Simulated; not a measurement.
# Timings for SnH2Se2F2: r²SCAN, CCSD(T) and more

SnH2Se2F2 (SMILES F[Se][SnH]([F])[SeH]) has 7 atoms, and is taken here as neutral and with spin multiplicity 1. A run at the CCSD(T)/def2-SVP level (128 basis functions) took 39 s, on 2 threads of an Arm Neoverse V2. Every run below took under a minute.

Neighbour distances include: Sn–Se 2.50 to 2.56 Å, Sn–F 1.94 Å, Se–F 1.79 Å, Sn–H 1.71 Å. Single points, computed with an electronic-structure code. Settings: core potential. Each run used 2 threads of an Arm Neoverse V2.
- MP2 (def2-TZVPP, 236 functions; 24 frozen orbitals): 9.9 s; energy −5214.58745 hartree, correlation energy −1.36056 hartree
- CCSD(T) (def2-SVP, 128 functions; 24 frozen orbitals): 39 s; energy −5213.34720 hartree, correlation energy −0.99109 hartree

No ratio is drawn from the two times, since the runs differ in settings.

Another geometry was used too. Neighbour distances include: Sn–Se 2.53 to 2.59 Å, Sn–F 1.98 Å, Se–F 1.84 Å, Sn–H 1.79 Å. Single point, computed with an electronic-structure code. Settings: def2-SVP (128 functions); no search from other starts; core potential. r²SCAN-D4 took 2.9 s on 2 threads of an Arm Neoverse V2. Result: energy −5217.57378 hartree, HOMO–LUMO gap 2.55 eV.

The CCSD(T)/def2-SVP run was launched with `dft run input.yaml --threads 2 --pin off --max-ram 6090MiB --events-out events.jsonl --progress --plain --runs-dir runs`.

Each time is the wall time of a single run on a host shared with other jobs, which makes it rough. The times of the program are those of a development build of December 2026. Unless noted, its times include a search for a lower state from other starts. The results hold for the settings shown, and need not be converged.
